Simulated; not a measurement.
# The cost of calculations on C2H4BI

C2H4BI (SMILES C=CBI) has 8 atoms, and is taken here as neutral and with spin multiplicity 1. A run at the CCSD(T)/def2-TZVPP level (199 basis functions) finished in 80 s, on 2 threads of an Intel Xeon Platinum 8223CL. Every run below took under five minutes.

Neighbour distances include: B–I 2.12 Å, C–C 1.34 Å, B–C 1.53 Å, C–H 1.09 Å. Single points, computed with an electronic-structure code. Settings: core potential. Each run used 2 threads of an Intel Xeon Platinum 8223CL.

| Method | Basis | Energy (hartree) | Correlation energy (hartree) | HOMO–LUMO gap (eV) | Dipole (D) | Wall time | Notes |
| --- | --- | --- | --- | --- | --- | --- | --- |
| BLYP-D4 | def2-TZVPP (199 functions) | −401.11837 | – | 3.03 | – | 2.0 s |  |
| revPBE-D4 | def2-TZVPP (199 functions) | −401.24063 | – | 3.06 | – | 2.0 s |  |
| B97M-V | def2-TZVPP (199 functions) | −401.21097 | – | 3.56 | – | 8.5 s |  |
| r²SCAN-D4 | def2-TZVPP (199 functions) | −401.26101 | – | 3.46 | 2.05 | 4.3 s | also forces |
| HSE06-D4 | def2-TZVPP (199 functions) | −401.08535 | – | 4.25 | – | 3.4 s |  |
| PBE0-D4 | def2-TZVPP (199 functions) | −401.09382 | – | 5.02 | – | 3.1 s |  |
| ωB97X-V | def2-TZVPP (199 functions) | −401.16860 | – | 9.40 | – | 8.0 s |  |
| PBE-QIDH | def2-TZVPP (199 functions) | −400.91933 | – | – | – | 6.5 s | 7 frozen orbitals |
| MP2 | def2-SVPD (127 functions) | −399.82026 | −0.48657 | – | – | 5.5 s | 7 frozen orbitals; also forces |
| RPA@PBE | def2-TZVPP (199 functions) | −400.74635 | −1.33400 | – | – | 7.0 s | 7 frozen orbitals |
| CCSD(T) | def2-TZVPP (199 functions) | −400.39795 | −0.94549 | – | – | 80 s | 7 frozen orbitals |

At the same numerical settings on the same kind of machine, PBE-QIDH/def2-TZVPP took about 3.3 times as long as BLYP-D4/def2-TZVPP, RPA@PBE/def2-TZVPP about 3.6 times and CCSD(T)/def2-TZVPP about 41 times. No ratio to BLYP-D4/def2-TZVPP is drawn for r²SCAN-D4/def2-TZVPP or MP2/def2-SVPD, since the runs differ in settings.

The CCSD(T)/def2-TZVPP run was launched with `dft run in.yaml --threads 2 --pin off --events-out ev --progress --plain --max-ram 4352MiB`.

Times are wall-clock times, each measured once on a shared host, where other jobs can slow it. The program was a development build of December 2026, and later builds may differ in speed. Unless noted, its times include a search for a lower state from other starts. The results hold for the settings shown, and need not be converged.
